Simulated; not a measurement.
# Timings for Sr8O8: PBE and PBE0

Sr8O8 has 16 atoms, and is taken here with a charge of −1 and with spin multiplicity 2. A run at the PBE0-D4/def2-SVP level (296 basis functions) needed 66 s, on 4 threads of an Arm Neoverse V1. Every run below took under five minutes.

Neighbour distances: Sr–Sr 3.42 to 4.51 Å, Sr–O 2.19 to 2.44 Å. Single points, computed with an electronic-structure code. Settings: def2-SVP (296 functions); unrestricted; no search from other starts; core potential. Each one ran with 4 threads of an Arm Neoverse V1.

| Method | Energy (hartree) | Wall time | Notes |
| --- | --- | --- | --- |
| PBE-D4 | −847.26038 | 40 s | started from an earlier run |
| PBE0-D4 | −847.12120 | 66 s |  |

No cost ratio is given, since the runs differ in settings. The highest filled level lies above zero in at least one run, where the extra charge is then held only by the finite basis.

The PBE0-D4 run was launched with `dft run in.yaml --threads 4 --pin off --events-out ev --progress --plain --max-ram 6963MiB`.

Times are wall-clock times, each measured once on a shared host, where other jobs can slow it. The times of the program are those of a development build of December 2026. The results hold for the settings shown, and need not be converged.
